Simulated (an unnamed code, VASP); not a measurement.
# What PBE cost for YbPd2Si2

The system is a crystal of composition YbPd2Si2.

Starting cell: 5 atoms, space group I4/mmm, edges of 5.939 Å, angles of 140.7°, 140.7° and 56.7°, 16.65 Å³ per atom. Relaxations of cell and atoms, computed with the unnamed code. Settings: an 8×8×8 k mesh; no spin polarisation. Hardware for each run: 8 threads of an Arm Neoverse V1.

| Method | Basis | Relaxed volume (Å³/atom) | Gap (eV) | Wall time |
| --- | --- | --- | --- | --- |
| PBE | PAW, 420 eV | 17.32 | none | 15 s |
| PBEsol | PAW, 420 eV | 16.61 | none | 14 s |
| r²SCAN | PAW, 500 eV | 16.95 | none | 34 s |

No ratio to PBE is drawn for r²SCAN, since the runs differ in settings.

Another cell: 5 atoms, space group I4/mmm, edges of 4.153, 4.153 and 5.791 Å, angles of 69°, 69° and 90°, 17.22 Å³ per atom. Single point with forces and stress, run with VASP 6.6.1. Settings: plane waves to 520 eV with PAW (Pd, Si, Yb); a 3×3×2 k mesh; no spin polarisation; symmetry off; PBE0. Result: no gap, pressure 1.3 GPa, largest force 0.652 eV/Å.

The forces show that the atoms are well away from equilibrium.

Each step of the PBE0 run was launched with `mpirun -np 1 vasp_std > vasp.out`.

Each time is the wall time of a single run on a host shared with other jobs, which makes it rough. The times of the unnamed code are those of a development build of December 2026. The 3×3×2 mesh is coarse, and a denser one would cost more. Results belong to these settings; their convergence is not shown here.
